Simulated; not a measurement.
What LDA and CCSD(T) cost for CH6BInO2

CH6BInO2 (SMILES [BH2][In]([OH])[O]C) has 11 atoms, and is taken here as neutral and with spin multiplicity 1. A run at the CCSD(T)/def2-TZVPP level (258 basis functions) needed 5.4 min, on 4 threads of an Arm Neoverse V1. Every run below took under ten minutes.

Neighbour distances include: In–O 1.98 to 1.99 Å, In–B 2.23 Å, C–O 1.40 Å, O–H 0.96 Å. Single points, computed with an electronic-structure code. Settings: core potential. Each run used 4 threads of an Arm Neoverse V1.

Method     Basis                       Energy (hartree)  Correlation energy (hartree)  HOMO–LUMO gap (eV)  Dipole (D)  Wall time  Notes
LDA        def2-TZVPP (258 functions)  −405.13389        –                             1.71                –           1.5 s
BLYP-D4    def2-TZVPP (258 functions)  −407.12781        –                             1.93                –           2.6 s
B97M-V     def2-TZVPP (258 functions)  −407.17973        –                             2.52                –           11 s
r²SCAN-D4  def2-TZVPP (258 functions)  −407.16998        –                             2.47                2.70        6.0 s      also forces
BHLYP-D4   def2-TZVPP (258 functions)  −407.03054        –                             6.76                –           3.6 s
HSE06-D4   def2-TZVPP (258 functions)  −406.95607        –                             3.52                –           3.8 s
PBE0-D4    def2-TZVPP (258 functions)  −406.96908        –                             4.31                –           3.5 s
B2PLYP     def2-TZVPP (258 functions)  −406.84127        –                             –                   –           8.5 s      8 frozen orbitals
MP2        def2-QZVPP (490 functions)  −406.35410        −1.29144                      –                   –           25 s       8 frozen orbitals
RPA@PBE    def2-TZVPP (258 functions)  −406.61087        −1.63553                      –                   –           11 s       8 frozen orbitals
CCSD(T)    def2-TZVPP (258 functions)  −406.15621        −1.10592                      –                   –           5.4 min    8 frozen orbitals

With matching settings and hardware, B2PLYP/def2-TZVPP took about 5.7 times as long as LDA/def2-TZVPP, RPA@PBE/def2-TZVPP about 7.0 times and CCSD(T)/def2-TZVPP about 220 times. No ratio to LDA/def2-TZVPP is drawn for r²SCAN-D4/def2-TZVPP or MP2/def2-QZVPP, since the runs differ in settings.

The CCSD(T)/def2-TZVPP run was launched with:
    dft run in.yaml --threads 4 --pin off --events-out ev --progress --plain --max-ram 10444MiB

Times are wall-clock times, each measured once on a shared host, where other jobs can slow it. The times of the program are those of a development build of December 2026. Unless noted, its times include a search for a lower state from other starts. The results hold for the settings shown, and need not be converged.
